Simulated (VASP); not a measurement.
How long does r²SCAN take for MnSi?

The system is a crystal of composition MnSi. A relaxation of cell and atoms at the r²SCAN level (2 atoms, 14×14×14 k mesh) needed 21 min in VASP, with 1 MPI rank on an Intel Xeon Platinum 8259CL (Cascade Lake).

Starting cell: 2 atoms, space group Fm-3m, edges of 3.372 Å, angles of 60°, 13.56 Å³ per atom. Relaxations of cell and atoms, computed with VASP 6.6.1. Further output: populations. Settings: plane waves to 600 eV with PAW (Mn_pv, Si); spin-polarised.

Method  k mesh    Relaxed volume (Å³/atom)  Gap (eV)  Net moment (μB)  Wall time  Hardware
PBE     15×15×15  14.22                     none      2.47             3.2 min    1 MPI rank, Intel Xeon Platinum 8488C (Sapphire Rapids)
r²SCAN  14×14×14  15.02                     none      2.99             21 min     1 MPI rank, Intel Xeon Platinum 8259CL (Cascade Lake)

No ratio is drawn from the two times, since the runs differ in hardware and settings. The time of r²SCAN includes a first step with PBE, which took 96 s.

Each step of the r²SCAN run was launched with:
    mpirun -np 1 vasp_std > vasp.out

Times are wall-clock times, each measured once on a host shared with other jobs, which makes it rough. Results belong to these settings; their convergence is not shown here.
